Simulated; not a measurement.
# Y3GaN4: results and run times by method

The system is a crystal of composition Y3GaN4. A relaxation of cell and atoms at the r²SCAN level (8 atoms, 4×4×4 k mesh) finished in 57 s, on 2 threads of an Intel Xeon at 2.5 GHz (Skylake/Cascade Lake). Every run below took under a minute.

Starting cell: 8 atoms, space group P-43m, edges of 5.139 Å, angles of 90°, 16.96 Å³ per atom. Relaxation of cell and atoms, run with an electronic-structure code. Settings: plane waves to 500 eV with PAW; a 4×4×4 k mesh; no spin polarisation. r²SCAN took 57 s on 2 threads of an Intel Xeon at 2.5 GHz (Skylake/Cascade Lake). Result: relaxed volume 16.38 Å³/atom, gap 0.77 eV.

Starting cell: 8 atoms, space group P-43m, edges of 5.107 Å, angles of 90°, 16.65 Å³ per atom. Relaxation of cell and atoms, run with an electronic-structure code. Settings: plane waves to 420 eV with PAW; an 8×8×8 k mesh; no spin polarisation. PBE took 38 s on 2 threads of an Arm Neoverse V2. Result: relaxed volume 16.63 Å³/atom, gap 0.42 eV.

The r²SCAN run was launched with `dft run input.yaml --threads 2 --pin off --max-ram 5120MiB --backend cpu --events-out ev --progress --plain --runs-dir out`.

Each time is the wall time of a single run on a shared host, where other jobs can slow it. The program was a development build of December 2026, and later builds may differ in speed. Gaps are read on the k mesh, which can miss the band edges. Results belong to these settings; their convergence is not shown here.
